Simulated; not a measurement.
C2H16N4OSiTi: results and run times by method

C2H16N4OSiTi has 25 atoms, and is taken here as neutral and with spin multiplicity 1. A run at the CCSD(T)/def2-TZVPP level took 2.1 min, on one NVIDIA H100 GPU and 4 threads of an AMD EPYC 7R13 (Zen 3).

Neighbour distances include: Ti–N 1.86 to 1.96 Å, Ti–C 2.77 Å, Si–O 1.65 Å, C–N 1.44 Å. No bond of normal length joins C2H12N4Ti and SiH4O, which come within 1.72 Å. Single points, run with an electronic-structure code. Settings: def2-TZVPP. Each run used one NVIDIA H100 GPU and 4 threads of an AMD EPYC 7R13 (Zen 3).

Method     Energy (hartree)  Dipole (D)  Wall time  Notes
PBE-D4     −1518.56717       2.99        3.2 s      also forces
r²SCAN-D4  −1519.12162       3.02        3.6 s      also forces
B3LYP-D4   −1519.46555       2.97        3.8 s      also forces
PBE0-D4    −1518.61997       2.98        3.3 s      also forces
ωB97M-V    −1519.10891       2.95        5.3 s      also forces
PBE-QIDH   −1518.35269       –           5.0 s
MP2        −1517.41352       –           2.7 s
CCSD(T)    −1517.57373       –           2.1 min

No ratio to PBE-D4 is drawn for the higher levels, because of different settings or a GPU on a shared host.

Times are wall-clock times, each measured once on a shared host, where other jobs can slow it. Other jobs may have used the GPU too. The times of the program are those of a development build of December 2026. Unless noted, its times include a search for a lower state from other starts. The results hold for the settings shown, and need not be converged.
